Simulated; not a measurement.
InAlSnSiH2: results and run times by method

InAlSnSiH2 has 6 atoms, and is taken here with a charge of +1 and with spin multiplicity 2. A run at the CCSD(T)/def2-SVP level (98 basis functions) finished in 21 s, on 2 threads of an Intel Xeon 6975P-C (Granite Rapids).

Neighbour distances include: Sn–Si 2.55 Å, Al–Sn 2.85 Å, In–Si 3.03 Å, Al–Si 2.67 Å. Single points, computed with an electronic-structure code. Settings: unrestricted; core potential. Each run used 2 threads of an Intel Xeon 6975P-C (Granite Rapids).

Method   Basis                       Energy (hartree)  Correlation energy (hartree)  Wall time  Notes
PBE0     def2-TZVPD (216 functions)  −937.12317        –                             19 s       also forces
MP2      def2-TZVPP (212 functions)  −935.11401        −0.73507                      30 s       18 frozen orbitals
CCSD(T)  def2-SVP (98 functions)     −934.53872        −0.35803                      21 s       18 frozen orbitals

No ratio to PBE0/def2-TZVPD is drawn for MP2/def2-TZVPP or CCSD(T)/def2-SVP, since the runs differ in settings. ⟨S²⟩ of the unrestricted determinant reaches 1.16, against 0.75 for a pure spin state.

The CCSD(T)/def2-SVP run was launched with:
    dft run input.yaml --threads 2 --pin off --max-ram 4350MiB --events-out events.jsonl --progress --plain --runs-dir runs

Each time is the wall time of a single run on a shared host, where other jobs can slow it. The times of the program are those of a development build of December 2026. Unless noted, its times include a search for a lower state from other starts. Results belong to these settings; their convergence is not shown here.
